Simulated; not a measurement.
# C4H8FGa: results and run times by method

C4H8FGa (SMILES C=C[CH2][Ga]([CH3])[F]) has 14 atoms, and is taken here as neutral and with spin multiplicity 1. A run at the CCSD(T)/def2-SVP level (142 basis functions) needed 16 s, on 2 threads of an Intel Xeon 6975P-C (Granite Rapids). Every run below took under a minute.

Neighbour distances: Ga–F 1.77 Å, Ga–C 1.95 to 1.97 Å, C–C 1.34 to 1.49 Å, C–H 1.09 to 1.10 Å. Single points, run with an electronic-structure code. Each one ran with 2 threads of an Intel Xeon 6975P-C (Granite Rapids).
- MP2 (def2-TZVPP, 315 functions; 14 frozen orbitals): 8.4 s; energy −2180.10734 hartree, correlation energy −1.15686 hartree
- CCSD(T) (def2-SVP, 142 functions; 14 frozen orbitals): 16 s; energy −2179.43100 hartree, correlation energy −1.02811 hartree

No cost ratio is given, since the runs differ in settings.

The CCSD(T)/def2-SVP run was launched with `dft run input.yaml --threads 2 --pin off --max-ram 5220MiB --events-out events.jsonl --progress --plain --runs-dir runs`.

Each time is the wall time of a single run on a host shared with other jobs, which makes it rough. The times of the program are those of a development build of December 2026. Unless noted, its times include a search for a lower state from other starts. The results hold for the settings shown, and need not be converged.
